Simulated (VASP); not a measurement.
# Timings for W2MoTe2S4: LDA, r²SCAN and more

The system is a crystal of composition W2MoTe2S4. A run at the r²SCAN level (9 atoms, 9×9×1 k mesh) took 42 min in VASP, with 1 MPI rank on an Intel Xeon Platinum 8375C (Ice Lake).

Cell: 9 atoms, space group P3m1, edges of 3.297, 3.297 and 30.502 Å, angles of 90°, 90° and 120°, 31.91 Å³ per atom. Single points with forces and stress, run with VASP 6.6.1. Settings: a 9×9×1 k mesh; no spin polarisation.

| Method | Basis | Gap (eV) | Largest force (eV/Å) | Wall time | Hardware | Notes |
| --- | --- | --- | --- | --- | --- | --- |
| LDA | PAW (Mo_sv, S, Te, W_sv), 520 eV | 0.10 | 0.643 | 8.4 min | 1 MPI rank, Intel Xeon Platinum 8259CL (Cascade Lake) |  |
| PBEsol | PAW (Mo_sv, S, Te, W_sv), 520 eV | 0.19 | 0.403 | 9.6 min | 1 MPI rank, Intel Xeon Platinum 8259CL (Cascade Lake) | also fields on a grid |
| r²SCAN | PAW (Mo_sv, S, Te, W_sv), 550 eV | 0.11 | 0.277 | 42 min | 1 MPI rank, Intel Xeon Platinum 8375C (Ice Lake) |  |

No ratio to LDA is drawn for r²SCAN, since the runs differ in hardware and settings. The time of r²SCAN includes a first step with PBE, which took 7.2 min.

Each step of the r²SCAN run was launched with `mpirun -np 1 vasp_std > vasp.out`.

Times are wall-clock times, each measured once on a shared host, where other jobs can slow it. Gaps are read on the k mesh, which can miss the band edges. Results belong to these settings; their convergence is not shown here.
